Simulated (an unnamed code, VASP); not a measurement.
# Timings for W16S31O: HSE06 and more

The system is a slab of composition W16S31O. A run at the HSE06 level (48 atoms, 1×1×1 k mesh) finished in 15 min in the unnamed code, on 7 threads of an Arm Neoverse V2.

Cell: 48 atoms, edges of 12.581, 12.581 and 18.000 Å, angles of 90°, 90° and 120°. Single points with forces, populations and analysis of states, computed with the unnamed code. Settings: a 1×1×1 k mesh; no spin polarisation. Hardware for each run: 7 threads of an Arm Neoverse V2.
- r²SCAN (plane waves to 500 eV with PAW): 94 s; gap 2.50 eV, largest force 0.124 eV/Å
- HSE06 (plane waves to 420 eV with PAW): 15 min; gap 2.98 eV, largest force 0.238 eV/Å

No cost ratio is given, since the runs differ in settings.

The cell is the same as above. Single point with forces, stress and fields on a grid, run with VASP 6.6.1. Settings: plane waves to 520 eV with PAW (O, S, W_sv); a 1×1×1 k mesh; no spin polarisation. PBEsol result: gap 2.34 eV, largest force 0.166 eV/Å.

The HSE06 run was launched with `dft run in.yaml --threads 7 --pin off --max-ram 26600MiB --runs-dir r --events-out ev --progress --plain`.

Each time is the wall time of a single run on a shared host, where other jobs can slow it. The unnamed code was a development build of December 2026, and later builds may differ in speed. Gaps lie between the cell's highest filled and lowest empty level on the k mesh. Results belong to these settings; their convergence is not shown here.
